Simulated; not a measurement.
# How long does PBE0 take for C4H8GeO4?

C4H8GeO4 has 17 atoms, and is taken here as neutral and with spin multiplicity 3, which need not be its ground state. A run at the PBE0-D4/def2-TZVP level (344 basis functions) finished in 5.5 s, on one NVIDIA H100 GPU and 2 threads of an AMD EPYC 7R13 (Zen 3). Every run below took under ten seconds.

Neighbour distances include: Ge–O 1.85 Å, C–O 1.22 to 1.33 Å, C–C 1.50 Å, Ge–H 1.52 Å. Single points, run with an electronic-structure code. Settings: def2-TZVP (344 functions); unrestricted; no search from other starts. Each one ran with one NVIDIA H100 GPU and 2 threads of an AMD EPYC 7R13 (Zen 3).

| Method | Energy (hartree) | Wall time | Notes |
| --- | --- | --- | --- |
| PBE-D4 | −2534.40934 | 4.3 s | started from an earlier run |
| r²SCAN-D4 | −2534.98944 | 3.3 s | started from an earlier run |
| PBE0-D4 | −2534.46579 | 5.5 s |  |

No ratio to PBE-D4 is drawn for r²SCAN-D4 or PBE0-D4, because of different settings or a start from an earlier run.

The PBE0-D4 run was launched with `dft run in.yaml --threads 2 --pin off --events-out ev --progress --plain --max-ram 22528MiB --backend cuda --devices 0, --max-vram 18GiB`.

Each time is the wall time of a single run on a host shared with other jobs, which makes it rough. Other jobs may have used the GPU too. The program was a development build of December 2026, and later builds may differ in speed. Results belong to these settings; their convergence is not shown here.
